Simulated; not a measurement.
# How long does CCSD(T) take for MnBr2?

MnBr2 has 3 atoms, and is taken here as neutral and with spin multiplicity 6, which need not be its ground state. A run at the CCSD(T)/def2-SVP level (95 basis functions) took 6.0 s, on 4 threads of an Arm Neoverse V2, building on an earlier run.

Neighbour distances: Mn–Br 2.34 Å. Single points, run with an electronic-structure code. Settings: unrestricted; no search from other starts. Hardware for each run: 4 threads of an Arm Neoverse V2.

| Method | Basis | Energy (hartree) | Correlation energy (hartree) | Wall time | Notes |
| --- | --- | --- | --- | --- | --- |
| PBE-D4 | def2-TZVP (141 functions) | −6298.45239 | – | 1.9 s | started from an earlier run |
| revPBE-D4 | def2-TZVP (141 functions) | −6298.92064 | – | 1.9 s | started from an earlier run |
| r²SCAN-D4 | def2-TZVP (141 functions) | −6299.42180 | – | 4.4 s | started from an earlier run |
| HF | 6-31G (81 functions) | −6293.97865 | – | 0.75 s |  |
| B3LYP-D4 | 6-31G (81 functions) | −6298.65985 | – | 1.6 s |  |
| BHLYP-D4 | def2-TZVP (141 functions) | −6299.43825 | – | 3.0 s | started from an earlier run |
| HSE06-D4 | def2-TZVP (141 functions) | −6298.66371 | – | 3.1 s | started from an earlier run |
| PBE-QIDH | def2-TZVP (141 functions) | −6297.89255 | – | 4.4 s | 23 frozen orbitals; started from an earlier run |
| MP2 | def2-TZVP (141 functions) | −6295.74523 | −0.89721 | 2.0 s | 23 frozen orbitals; started from an earlier run |
| RPA@PBE | def2-TZVP (141 functions) | −6296.10776 | −1.36769 | 2.9 s | 23 frozen orbitals; started from an earlier run |
| CCSD(T) | def2-SVP (95 functions) | −6294.77170 | −0.70754 | 6.0 s | 23 frozen orbitals; started from an earlier run |

No ratio to PBE-D4/def2-TZVP is drawn for the higher levels, because of different settings or a start from an earlier run.

The CCSD(T)/def2-SVP run was launched with `dft run in.yaml --threads 4 --pin off --events-out ev --progress --plain --max-ram 3916MiB`.

Times are wall-clock times, each measured once on a shared host, where other jobs can slow it. The times of the program are those of a development build of December 2026. The results hold for the settings shown, and need not be converged.
